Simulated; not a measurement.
# What PBE and PBE0 cost for C3H9La

C3H9La has 13 atoms, and is taken here with a charge of −1 and with spin multiplicity 2. A run at the PBE0-D4/def2-TZVPD level (235 basis functions) took 7.5 s, on 4 threads of an Arm Neoverse V2, building on an earlier run.

Neighbour distances: La–C 2.49 Å, C–H 1.11 Å. Single points, computed with an electronic-structure code. Settings: def2-TZVPD (235 functions); unrestricted; no search from other starts; core potential; started from an earlier run. Each one ran with 4 threads of an Arm Neoverse V2.

| Method | Energy (hartree) | Wall time |
| --- | --- | --- |
| PBE-D4 | −151.18818 | 5.0 s |
| r²SCAN-D4 | −151.27608 | 11 s |
| PBE0-D4 | −151.18796 | 7.5 s |

No ratio to PBE-D4 is drawn for r²SCAN-D4 or PBE0-D4, because of a start from an earlier run. The highest filled level lies above zero in at least one run, where the extra charge is then held only by the finite basis.

The PBE0-D4 run was launched with `dft run in.yaml --threads 4 --pin off --events-out ev --progress --plain --max-ram 3916MiB`.

Times are wall-clock times, each measured once on a shared host, where other jobs can slow it. The program was a development build of December 2026, and later builds may differ in speed. Results belong to these settings; their convergence is not shown here.
